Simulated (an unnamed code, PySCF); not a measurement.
How long does CCSD(T) take for C4H7FSe?

C4H7FSe (SMILES CC(C)C(F)=[Se]) has 13 atoms, and is taken here as neutral and with spin multiplicity 1. A run at the CCSD(T)/def2-SVP level (137 basis functions) took 30 s in the unnamed code, on 4 threads of an Arm Neoverse V1.

Neighbour distances: C–Se 1.77 Å, C–F 1.35 Å, C–C 1.51 to 1.55 Å, C–H 1.11 to 1.12 Å. Single points, computed with the unnamed code. Each run used 4 threads of an Arm Neoverse V1.

Method   Basis                       Energy (hartree)  Correlation energy (hartree)  Wall time  Notes
MP2      def2-TZVPP (301 functions)  −2656.10525       −1.20430                      8.7 s      14 frozen orbitals
CCSD(T)  def2-SVP (137 functions)    −2655.37123       −1.06369                      30 s       14 frozen orbitals

No cost ratio is given, since the runs differ in settings.

Another geometry was used too. Neighbour distances: C–Se 1.75 Å, C–F 1.34 Å, C–C 1.49 to 1.54 Å, C–H 1.09 to 1.10 Å. TDDFT calculation with polarisability, computed with PySCF 2.14.0 (with in-house routines). Settings: def2-SVPD (200 functions); density fitting; PBE0 (6 singlets and 2 triplets). Result: lowest singlet excitation 2.68 eV, HOMO–LUMO gap 4.36 eV.

Another geometry was used too. Neighbour distances: C–Se 1.75 Å, C–F 1.34 Å, C–C 1.49 to 1.53 Å, C–H 1.09 to 1.10 Å. Single point, run with the unnamed code. Settings: def2-SVP (137 functions); no search from other starts. r²SCAN-D4 took 1.8 s on 4 threads of an Arm Neoverse V1. Result: energy −2657.38808 hartree.

The CCSD(T)/def2-SVP run was launched with:
    dft run input.yaml --threads 4 --pin off --max-ram 7830MiB --events-out events.jsonl --progress --plain --runs-dir runs

Times are wall-clock times, each measured once on a shared host, where other jobs can slow it. The times of the unnamed code are those of a development build of December 2026. Unless noted, its times include a search for a lower state from other starts. The results hold for the settings shown, and need not be converged.
